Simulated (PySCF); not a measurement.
# C7H10NO at 2 levels of theory: results, times and hardware

C7H10NO (SMILES COc1ccc[n+](C)c1) has 19 atoms, and is taken here with a charge of +1 and with spin multiplicity 1. An NMR calculation at the PBE0/pcSseg-1 level (203 basis functions) needed 1.8 min in PySCF, on 1 thread of an Intel Xeon at 2.5 GHz. Every run below took under five minutes.

Neighbour distances: C–O 1.32 to 1.42 Å, C–N 1.34 to 1.47 Å, C–C 1.38 to 1.40 Å, C–H 1.09 to 1.10 Å. TDDFT calculation with polarisability, computed with PySCF 2.14.0 (with in-house routines). Settings: def2-SVPD (263 functions); density fitting; continuum solvent, chloroform. ωB97X-D (6 singlets) took 2.5 min on 1 thread of an Intel Xeon at 2.5 GHz. Result: lowest singlet excitation 4.61 eV, HOMO–LUMO gap 8.78 eV.

The geometry is the same as above. NMR calculation with field gradients, computed with PySCF 2.14.0 (with in-house routines). Settings: pcSseg-1 (203 functions); density fitting; continuum solvent, chloroform. PBE0 took 1.8 min on 1 thread of an Intel Xeon at 2.5 GHz. Result: mean C shielding 67.0 ppm, mean H shielding 25.43 ppm, HOMO–LUMO gap 5.30 eV.

Each time is the wall time of a single run on a shared host, where other jobs can slow it. Results belong to these settings; their convergence is not shown here.
